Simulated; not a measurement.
# The cost of calculations on CHF2GaSi

CHF2GaSi has 6 atoms, and is taken here with a charge of +1 and with spin multiplicity 2. A run at the r²SCAN-D4/def2-SVP level (97 basis functions) needed 2.1 s, on 2 threads of an Intel Xeon 6975P-C (Granite Rapids). Every run below took under ten seconds.

Neighbour distances: Ga–F 1.78 Å, Si–F 1.56 Å, Si–C 1.73 Å, C–H 1.09 Å. No bond of normal length joins CHFSi and GaF, which come within 2.54 Å. Single points, run with an electronic-structure code. Settings: unrestricted. Each run used 2 threads of an Intel Xeon 6975P-C (Granite Rapids).

| Method | Basis | Energy (hartree) | Wall time | Notes |
| --- | --- | --- | --- | --- |
| r²SCAN-D4 | def2-SVP (97 functions) | −2451.70958 | 2.1 s | no search from other starts |
| HF | STO-3G (43 functions) | −2420.24562 | 5.1 s |  |

No cost ratio is given, since the runs differ in settings. ⟨S²⟩ of the unrestricted determinant reaches 2.32, against 0.75 for a pure spin state.

The r²SCAN-D4/def2-SVP run was launched with `dft run input.yaml --threads 2 --pin off --max-ram 4350MiB --events-out events.jsonl --progress --plain --runs-dir runs`.

Times are wall-clock times, each measured once on a shared host, where other jobs can slow it. The times of the program are those of a development build of December 2026. Unless noted, its times include a search for a lower state from other starts. The results hold for the settings shown, and need not be converged.
